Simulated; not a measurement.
# C2Zr2 at 9 levels of theory: results, times and hardware

C2Zr2 has 4 atoms, and is taken here as neutral and with spin multiplicity 3, which need not be its ground state. A run at the RPA@PBE/def2-TZVP level (142 basis functions) needed 6.0 s, on 4 threads of an Arm Neoverse V1, building on an earlier run. Every run below took under a minute.

Neighbour distances: Zr–Zr 2.55 Å, Zr–C 2.09 to 2.18 Å, C–C 1.30 Å. Single points, run with an electronic-structure code. Settings: def2-TZVP (142 functions); unrestricted; no search from other starts; core potential; started from an earlier run. Each run used 4 threads of an Arm Neoverse V1.

| Method | Energy (hartree) | Correlation energy (hartree) | Wall time | Notes |
| --- | --- | --- | --- | --- |
| PBE-D4 | −170.08350 | – | 7.5 s |  |
| revPBE-D4 | −170.22330 | – | 7.5 s |  |
| r²SCAN-D4 | −170.13123 | – | 45 s |  |
| HF | −168.60296 | – | 6.5 s |  |
| CAM-B3LYP-D4 | −169.97314 | – | 13 s |  |
| PBE0-D4 | −170.01300 | – | 11 s |  |
| ωB97M-V | −169.91628 | – | 51 s |  |
| PBE-QIDH | −169.83510 | – | 11 s | 2 frozen orbitals |
| RPA@PBE | −169.86623 | −1.35379 | 6.0 s | 2 frozen orbitals |

No ratio to PBE-D4 is drawn for the higher levels, because of a start from an earlier run. ⟨S²⟩ of the unrestricted determinant reaches 3.56, against 2.00 for a pure spin state.

The RPA@PBE run was launched with `dft run in.yaml --threads 4 --pin off --events-out ev --progress --plain --max-ram 3916MiB`.

Each time is the wall time of a single run on a host shared with other jobs, which makes it rough. The times of the program are those of a development build of December 2026. The results hold for the settings shown, and need not be converged.
